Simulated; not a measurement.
How long does HSE06 take for Ga4BiP3?

The system is a crystal of composition Ga4BiP3. A run at the HSE06 level (8 atoms, 4×4×2 k mesh) finished in 37 s, on one NVIDIA H100 GPU and 2 threads of an AMD EPYC 7R13 (Zen 3). Every run below took under a minute.

Cell: 8 atoms, space group P-4m2, edges of 4.003, 4.003 and 11.370 Å, angles of 90°, 22.77 Å³ per atom. Single points with forces, stress and bands on a path, computed with an electronic-structure code. Settings: no spin polarisation.

Method  Basis        k mesh  Gap (eV)  Pressure (GPa)  Largest force (eV/Å)  Wall time  Hardware                                            Notes
PBE     PAW, 420 eV  6×6×2   0.05      2.4             0.102                 21 s       2 threads, AMD EPYC 7R13 (Zen 3)
r²SCAN  PAW, 500 eV  6×6×2   0.43      0.0             0.004                 16 s       2 threads, AMD EPYC 7R13 (Zen 3)                    also fields on a grid
HSE06   PAW, 420 eV  4×4×2   0.77      0.4             0.077                 37 s       1 × NVIDIA H100 + 2 threads, AMD EPYC 7R13 (Zen 3)

No ratio to PBE is drawn for r²SCAN or HSE06, since the runs differ in hardware or settings.

Starting cell: 8 atoms, space group P-4m2, edges of 4.046, 4.046 and 11.535 Å, angles of 90°, 23.61 Å³ per atom. Relaxation of cell and atoms, run with an electronic-structure code. Settings: plane waves to 500 eV with PAW; a 6×6×2 k mesh; no spin polarisation. r²SCAN took 46 s on 2 threads of an AMD EPYC 7R13 (Zen 3). Result: relaxed volume 22.77 Å³/atom, gap 0.43 eV.

The r²SCAN (relaxation) run was launched with:
    dft run input.yaml --threads 2 --pin off --max-ram 20275MiB --backend cpu --events-out ev --progress --plain --runs-dir out

Each time is the wall time of a single run on a host shared with other jobs, which makes it rough. Other jobs may have used the GPU too. The program was a development build of December 2026, and later builds may differ in speed. Gaps are read on the k mesh, which can miss the band edges. Results belong to these settings; their convergence is not shown here.
